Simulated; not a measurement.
# BGeSi2NH10: results and run times by method

BGeSi2NH10 (SMILES B[SiH]([GeH3])N[SiH3]) has 15 atoms, and is taken here as neutral and with spin multiplicity 1. A run at the r²SCAN-D4/def2-SVP level (146 basis functions) needed 6.6 s, on 2 threads of an Intel Xeon at 2.5 GHz (Skylake/Cascade Lake). Every run below took under ten seconds.

Neighbour distances include: Ge–Si 2.37 Å, Si–N 1.73 to 1.75 Å, B–Si 1.94 Å, Ge–H 1.51 Å. Single points, run with an electronic-structure code. Hardware for each run: 2 threads of an Intel Xeon at 2.5 GHz (Skylake/Cascade Lake).
- r²SCAN-D4 (def2-SVP, 146 functions; no search from other starts): 6.6 s; energy −2740.97176 hartree, HOMO–LUMO gap 2.82 eV
- HF (STO-3G, 56 functions): 1.4 s; energy −2706.93503 hartree

No ratio is drawn from the two times, since the runs differ in settings.

The r²SCAN-D4/def2-SVP run was launched with `dft run input.yaml --threads 2 --pin off --max-ram 5220MiB --events-out events.jsonl --progress --plain --runs-dir runs`.

Times are wall-clock times, each measured once on a host shared with other jobs, which makes it rough. The times of the program are those of a development build of December 2026. Unless noted, its times include a search for a lower state from other starts. Results belong to these settings; their convergence is not shown here.
